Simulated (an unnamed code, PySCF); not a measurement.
# Timings for C3H9FGe: r²SCAN and more

C3H9FGe (SMILES C[CH](C)[GeH2][F]) has 14 atoms, and is taken here as neutral and with spin multiplicity 1.

Neighbour distances include: Ge–F 1.76 Å, Ge–C 2.00 Å, C–C 1.52 Å, Ge–H 1.51 Å. Single points, computed with the unnamed code. Hardware for each run: 2 threads of an Arm Neoverse V2.

| Method | Basis | Energy (hartree) | Wall time | Notes |
| --- | --- | --- | --- | --- |
| r²SCAN-D4 | def2-SVP (133 functions) | −2296.06077 | 2.7 s | no search from other starts |
| HF | STO-3G (47 functions) | −2267.28047 | 0.28 s |  |

No ratio is drawn from the two times, since the runs differ in settings.

Neighbour distances include: Ge–F 1.76 Å, Ge–C 2.00 Å, C–C 1.52 Å, Ge–H 1.51 Å. NMR calculation with field gradients and fields on a grid, computed with PySCF 2.14.0 (with in-house routines). Settings: pcSseg-1 (154 functions); density fitting; PBE0. Result: mean C shielding 164.5 ppm, mean H shielding 29.41 ppm, HOMO–LUMO gap 8.44 eV.

The r²SCAN-D4/def2-SVP run was launched with `dft run input.yaml --threads 2 --pin off --max-ram 4350MiB --events-out events.jsonl --progress --plain --runs-dir runs`.

Times are wall-clock times, each measured once on a host shared with other jobs, which makes it rough. The times of the unnamed code are those of a development build of December 2026. Unless noted, its times include a search for a lower state from other starts. Results belong to these settings; their convergence is not shown here.
